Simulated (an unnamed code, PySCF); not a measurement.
# The cost of calculations on C2H5NS

C2H5NS (SMILES C=C(N)S) has 9 atoms, and is taken here as neutral and with spin multiplicity 1. A run at the CCSD(T)/def2-TZVPP level (205 basis functions) needed 71 s in the unnamed code, on 2 threads of an Arm Neoverse V1.

Neighbour distances include: C–S 1.77 Å, C–N 1.38 Å, C–C 1.33 Å, S–H 1.34 Å. Single points, computed with the unnamed code. Hardware for each run: 2 threads of an Arm Neoverse V1.

| Method | Basis | Energy (hartree) | Correlation energy (hartree) | HOMO–LUMO gap (eV) | Dipole (D) | Wall time | Notes |
| --- | --- | --- | --- | --- | --- | --- | --- |
| LDA | def2-TZVPP (205 functions) | −529.65401 | – | 4.16 | – | 1.3 s |  |
| revPBE-D4 | def2-TZVPP (205 functions) | −532.12015 | – | 4.21 | – | 2.5 s |  |
| B97M-V | def2-TZVPP (205 functions) | −532.09903 | – | 4.64 | – | 9.5 s |  |
| r²SCAN-D4 | def2-TZVPP (205 functions) | −532.10341 | – | 4.67 | 1.61 | 5.5 s | also forces |
| HSE06-D4 | def2-TZVPP (205 functions) | −531.89937 | – | 5.48 | – | 3.3 s |  |
| LC-ωPBE | def2-TZVPP (205 functions) | −532.00438 | – | 11.17 | – | 2.8 s |  |
| PBE0-D4 | def2-TZVPP (205 functions) | −531.91461 | – | 6.26 | – | 3.0 s |  |
| PBE-QIDH | def2-TZVPP (205 functions) | −531.80113 | – | – | – | 6.0 s | 8 frozen orbitals |
| MP2 | def2-QZVPP (391 functions) | −531.45216 | −0.76911 | – | – | 21 s | 8 frozen orbitals |
| RPA@PBE | def2-TZVPP (205 functions) | −531.79604 | −1.17467 | – | – | 5.5 s | 8 frozen orbitals |
| CCSD(T) | def2-TZVPP (205 functions) | −531.45323 | −0.78778 | – | – | 71 s | 8 frozen orbitals |

At the same numerical settings on the same kind of machine, PBE-QIDH/def2-TZVPP took about 4.6 times as long as LDA/def2-TZVPP, RPA@PBE/def2-TZVPP about 4.2 times and CCSD(T)/def2-TZVPP about 54 times. No ratio to LDA/def2-TZVPP is drawn for r²SCAN-D4/def2-TZVPP or MP2/def2-QZVPP, since the runs differ in settings.

Another geometry was used too. Neighbour distances include: C–S 1.78 Å, C–N 1.38 Å, C–C 1.34 Å, S–H 1.35 Å. Single points, computed with PySCF 2.14.0 (with in-house routines). Settings: def2-TZVP (160 functions); density fitting. Each run used 1 thread of an Arm Neoverse V2.

| Method | Energy (hartree) | HOMO–LUMO gap (eV) | Dipole (D) |
| --- | --- | --- | --- |
| PBE-D3(BJ) | −531.87261 | 4.41 | 2.02 |
| M06-L | −532.17687 | 4.84 | 2.02 |
| PBE0-D3(BJ) | −531.91346 | 6.50 | 2.00 |

The CCSD(T)/def2-TZVPP run was launched with `dft run in.yaml --threads 2 --pin off --events-out ev --progress --plain --max-ram 4352MiB`.

Each time is the wall time of a single run on a shared host, where other jobs can slow it. The times of the unnamed code are those of a development build of December 2026. Unless noted, its times include a search for a lower state from other starts. Results belong to these settings; their convergence is not shown here.
